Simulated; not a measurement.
What r²SCAN and CCSD(T) cost for Si3NH9O

Si3NH9O (SMILES N[SiH2][SiH2][SiH2]O) has 14 atoms, and is taken here as neutral and with spin multiplicity 1. A run at the CCSD(T)/def2-SVP level (127 basis functions) finished in 7.5 s, on 2 threads of an Intel Xeon 6975P-C (Granite Rapids).

Neighbour distances include: Si–Si 2.34 to 2.35 Å, Si–O 1.68 Å, Si–N 1.74 Å, Si–H 1.49 to 1.51 Å. Single points, computed with an electronic-structure code. Hardware for each run: 2 threads of an Intel Xeon 6975P-C (Granite Rapids).

Method   Basis                       Energy (hartree)  Correlation energy (hartree)  Wall time  Notes
MP2      def2-TZVPP (314 functions)  −1002.34281       −0.83336                      7.8 s      17 frozen orbitals
CCSD(T)  def2-SVP (127 functions)    −1001.77596       −0.74816                      7.5 s      17 frozen orbitals

No cost ratio is given, since the runs differ in settings.

Another geometry was used too. Neighbour distances include: Si–Si 2.30 to 2.31 Å, Si–O 1.64 Å, Si–N 1.73 Å, Si–H 1.47 to 1.48 Å. Single point, run with an electronic-structure code. Settings: def2-SVP (127 functions); no search from other starts. r²SCAN-D4 took 1.6 s on 2 threads of an Intel Xeon 6975P-C (Granite Rapids). Result: energy −1003.38390 hartree, HOMO–LUMO gap 5.06 eV.

The CCSD(T)/def2-SVP run was launched with:
    dft run input.yaml --threads 2 --pin off --max-ram 5220MiB --events-out events.jsonl --progress --plain --runs-dir runs

Each time is the wall time of a single run on a shared host, where other jobs can slow it. The times of the program are those of a development build of December 2026. Unless noted, its times include a search for a lower state from other starts. Results belong to these settings; their convergence is not shown here.
